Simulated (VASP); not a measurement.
# How long does r²SCAN take for Na2PbSe?

The system is a crystal of composition Na2PbSe. A run at the r²SCAN level (8 atoms, 12×12×4 k mesh) took 27 min in VASP, with 1 MPI rank on an Intel Xeon.

Cell: 8 atoms, space group P6_3mc, edges of 4.596, 4.596 and 13.161 Å, angles of 90°, 90° and 120°, 30.10 Å³ per atom. Single points with forces and stress, run with VASP 6.6.1. Settings: a 12×12×4 k mesh; no spin polarisation.
- PBE (plane waves to 500 eV with PAW (Na_pv, Pb_d, Se)): 6.8 min with 1 MPI rank on an Intel Xeon (Emerald Rapids); no gap, pressure 0.0 GPa, largest force 0.006 eV/Å
- r²SCAN (plane waves to 550 eV with PAW (Na_pv, Pb_d, Se); also fields on a grid): 27 min with 1 MPI rank on an Intel Xeon; no gap, pressure −0.9 GPa, largest force 0.125 eV/Å

No ratio is drawn from the two times, since the runs differ in hardware and settings. The time of r²SCAN includes a first step with PBE, which took 6.8 min.

Each step of the r²SCAN run was launched with `mpirun -np 1 vasp_std > vasp.out`.

Times are wall-clock times, each measured once on a host shared with other jobs, which makes it rough. The results hold for the settings shown, and need not be converged.
